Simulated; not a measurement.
# Timings for BSiH2O3Br: r²SCAN, CCSD(T) and more

BSiH2O3Br has 8 atoms, and is taken here as neutral and with spin multiplicity 1. A run at the CCSD(T)/def2-SVP level (116 basis functions) took 19 s, on 2 threads of an Intel Xeon Platinum 8259CL (Cascade Lake). Every run below took under a minute.

Neighbour distances include: Si–Br 2.20 Å, Si–O 1.69 to 1.70 Å, B–Si 2.11 Å, B–O 1.34 to 1.41 Å. Single points, run with an electronic-structure code. Hardware for each run: 2 threads of an Intel Xeon Platinum 8259CL (Cascade Lake).

| Method | Basis | Energy (hartree) | Correlation energy (hartree) | HOMO–LUMO gap (eV) | Dipole (D) | Wall time | Notes |
| --- | --- | --- | --- | --- | --- | --- | --- |
| PBE0 | def2-SVPD (170 functions) | −3114.37223 | – | 8.69 | 1.64 | 8.4 s | also forces |
| MP2 | def2-TZVPP (242 functions) | −3113.36658 | −1.17503 | – | – | 9.3 s | 18 frozen orbitals |
| CCSD(T) | def2-SVP (116 functions) | −3112.43539 | −0.98428 | – | – | 19 s | 18 frozen orbitals |

No ratio to PBE0/def2-SVPD is drawn for MP2/def2-TZVPP or CCSD(T)/def2-SVP, since the runs differ in settings.

Another geometry was used too. Neighbour distances include: Si–Br 2.16 Å, Si–O 1.66 to 1.67 Å, B–Si 2.11 Å, B–O 1.32 to 1.42 Å. Single point, run with an electronic-structure code. Settings: def2-SVP (116 functions); no search from other starts. r²SCAN-D4 took 2.4 s on 2 threads of an Intel Xeon Platinum 8259CL (Cascade Lake). Result: energy −3114.87694 hartree, HOMO–LUMO gap 7.50 eV.

The CCSD(T)/def2-SVP run was launched with `dft run input.yaml --threads 2 --pin off --max-ram 4350MiB --events-out events.jsonl --progress --plain --runs-dir runs`.

Times are wall-clock times, each measured once on a shared host, where other jobs can slow it. The times of the program are those of a development build of December 2026. Unless noted, its times include a search for a lower state from other starts. Results belong to these settings; their convergence is not shown here.
